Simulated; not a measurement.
The cost of calculations on TiHOF3

TiHOF3 has 6 atoms, and is taken here as neutral and with spin multiplicity 1. A run at the CCSD(T)/def2-TZVPP level (202 basis functions) needed 2.7 min, on 4 threads of an Intel Xeon at 2.5 GHz.

Neighbour distances: Ti–F 1.79 to 2.14 Å, Ti–O 1.61 Å, F–H 0.94 Å. Single points, run with an electronic-structure code. Hardware for each run: 4 threads of an Intel Xeon at 2.5 GHz.

Method     Basis                       Energy (hartree)  Correlation energy (hartree)  HOMO–LUMO gap (eV)  Wall time  Notes
BLYP-D4    def2-TZVPP (202 functions)  −1225.24313       –                             –                   3.0 s
PBE-D4     def2-TZVPP (202 functions)  −1224.65539       –                             –                   2.8 s
B97M-V     def2-TZVPP (202 functions)  −1224.86447       –                             –                   8.5 s
r²SCAN-D4  def2-TZVPP (202 functions)  −1225.03786       –                             –                   4.7 s
HF         STO-3G (39 functions)       −1208.57882       –                             –                   0.45 s
B3LYP-D4   def2-TZVPP (202 functions)  −1225.23403       –                             –                   4.0 s
PBE0-D4    def2-TZVPP (202 functions)  −1224.64024       –                             7.35                4.0 s
ωB97M-V    def2-TZVPP (202 functions)  −1225.05227       –                             –                   13 s
B2PLYP     def2-TZVPP (202 functions)  −1224.85879       –                             –                   13 s       9 frozen orbitals
MP2        def2-QZVPP (351 functions)  −1224.14050       −1.59227                      –                   24 s       9 frozen orbitals
RPA@PBE    def2-TZVPP (202 functions)  −1224.55478       −2.15653                      –                   9.6 s      9 frozen orbitals
CCSD(T)    def2-TZVPP (202 functions)  −1224.01884       −1.50309                      –                   2.7 min    9 frozen orbitals

With matching settings and hardware, B2PLYP/def2-TZVPP took about 4.5 times as long as PBE-D4/def2-TZVPP, RPA@PBE/def2-TZVPP about 3.4 times and CCSD(T)/def2-TZVPP about 59 times. No ratio to PBE-D4/def2-TZVPP is drawn for MP2/def2-QZVPP, since the runs differ in settings.

The CCSD(T)/def2-TZVPP run was launched with:
    dft run in.yaml --threads 4 --pin off --events-out ev --progress --plain --max-ram 9574MiB

Each time is the wall time of a single run on a shared host, where other jobs can slow it. The times of the program are those of a development build of December 2026. Unless noted, its times include a search for a lower state from other starts. The results hold for the settings shown, and need not be converged.
